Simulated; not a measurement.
# The cost of calculations on Al3Sb3

Al3Sb3 has 6 atoms, and is taken here with a charge of +1 and with spin multiplicity 2. A run at the CCSD(T)/def2-SVP level (132 basis functions) finished in 3.1 min, on 4 threads of an Arm Neoverse N1, building on an earlier run. Every run below took under five minutes.

Neighbour distances: Al–Sb 2.52 to 2.60 Å, Al–Al 2.88 to 2.91 Å. Single points, computed with an electronic-structure code. Settings: unrestricted; no search from other starts. Each one ran with 4 threads of an Arm Neoverse N1.

| Method | Basis | Energy (hartree) | Correlation energy (hartree) | Wall time | Notes |
| --- | --- | --- | --- | --- | --- |
| BLYP-D4 | def2-TZVP (261 functions) | −1447.85324 | – | 18 s | core potential; started from an earlier run |
| PBE-D4 | def2-TZVP (261 functions) | −1447.57572 | – | 16 s | core potential; started from an earlier run |
| r²SCAN-D4 | def2-TZVP (261 functions) | −1448.16977 | – | 43 s | core potential; started from an earlier run |
| HF | STO-3G (108 functions) | −19471.09377 | – | 18 s |  |
| PBE0-D4 | def2-TZVP (261 functions) | −1447.65656 | – | 65 s | core potential; started from an earlier run |
| MP2 | def2-TZVP (261 functions) | −1444.61694 | −1.17895 | 38 s | 27 frozen orbitals; core potential; started from an earlier run |
| RPA@PBE | def2-TZVP (261 functions) | −1445.03372 | −1.69404 | 39 s | 27 frozen orbitals; core potential; started from an earlier run |
| CCSD(T) | def2-SVP (132 functions) | −1443.70148 | −0.54316 | 3.1 min | 27 frozen orbitals; core potential; started from an earlier run |

No ratio to PBE-D4/def2-TZVP is drawn for the higher levels, because of different settings or a start from an earlier run. ⟨S²⟩ of the unrestricted determinant reaches 1.74, against 0.75 for a pure spin state. The T1 diagnostic reaches 0.047, so coupled cluster is less dependable here than usual.

The CCSD(T)/def2-SVP run was launched with `dft run in.yaml --threads 4 --pin off --events-out ev --progress --plain --max-ram 4787MiB`.

Each time is the wall time of a single run on a shared host, where other jobs can slow it. The times of the program are those of a development build of December 2026. Results belong to these settings; their convergence is not shown here.
